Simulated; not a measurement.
# IrN4H12F2 at 10 levels of theory: results, times and hardware

IrN4H12F2 has 19 atoms, and is taken here with a charge of +1 and with spin multiplicity 1. A run at the CCSD(T)/def2-SVP level (176 basis functions) finished in 3.7 min, on 4 threads of an Arm Neoverse V1, building on an earlier run. Every run below took under five minutes.

Neighbour distances: Ir–F 1.96 Å, Ir–N 2.07 to 2.10 Å, N–H 1.02 to 1.03 Å. Single points, computed with an electronic-structure code. Settings: no search from other starts; core potential; started from an earlier run. Each run used 4 threads of an Arm Neoverse V1.

| Method | Basis | Energy (hartree) | Correlation energy (hartree) | HOMO–LUMO gap (eV) | Wall time | Notes |
| --- | --- | --- | --- | --- | --- | --- |
| PBE-D4 | def2-TZVP (298 functions) | −530.01119 | – | 3.61 | 5.5 s | also forces |
| revPBE-D4 | def2-TZVP (298 functions) | −530.39491 | – | 3.62 | 4.3 s |  |
| r²SCAN-D4 | def2-TZVP (298 functions) | −530.26308 | – | 4.20 | 8.5 s |  |
| B3LYP-D4 | def2-TZVP (298 functions) | −530.47835 | – | 5.47 | 7.5 s |  |
| HSE06-D4 | def2-TZVP (298 functions) | −529.94264 | – | 5.30 | 8.0 s |  |
| ωB97M-V | def2-TZVP (298 functions) | −530.15793 | – | 10.02 | 22 s |  |
| MP2 | def2-TZVP (298 functions) | −529.11985 | −1.85440 | – | 9.0 s | 6 frozen orbitals |
| RPA@PBE | def2-TZVP (298 functions) | −529.95506 | −2.81632 | – | 18 s | 6 frozen orbitals |
| CCSD(T) | def2-SVP (176 functions) | −528.33093 | −1.58819 | – | 3.7 min | 6 frozen orbitals |

No ratio to PBE-D4/def2-TZVP is drawn for the higher levels, since the runs differ in settings.

Neighbour distances at the start: Ir–F 1.92 Å, Ir–N 2.11 to 2.15 Å, N–H 1.02 Å. Geometry optimisations, run with an electronic-structure code. Settings: def2-SVP (176 functions); no search from other starts; core potential.

| Method | Energy (hartree) | HOMO–LUMO gap (eV) | Wall time | Hardware |
| --- | --- | --- | --- | --- |
| r²SCAN-D4 | −529.73521 | 4.18 | 18 s | 4 threads, Arm Neoverse V2 |
| PBE0-D4 | −529.44516 | 6.47 | 27 s | 4 threads, Arm Neoverse V1 |

No ratio is drawn from the two times, since the runs differ in hardware.

The CCSD(T)/def2-SVP run was launched with `dft run in.yaml --threads 4 --pin off --events-out ev --progress --plain --max-ram 8704MiB`.

Each time is the wall time of a single run on a host shared with other jobs, which makes it rough. The program was a development build of December 2026, and later builds may differ in speed. Results belong to these settings; their convergence is not shown here.
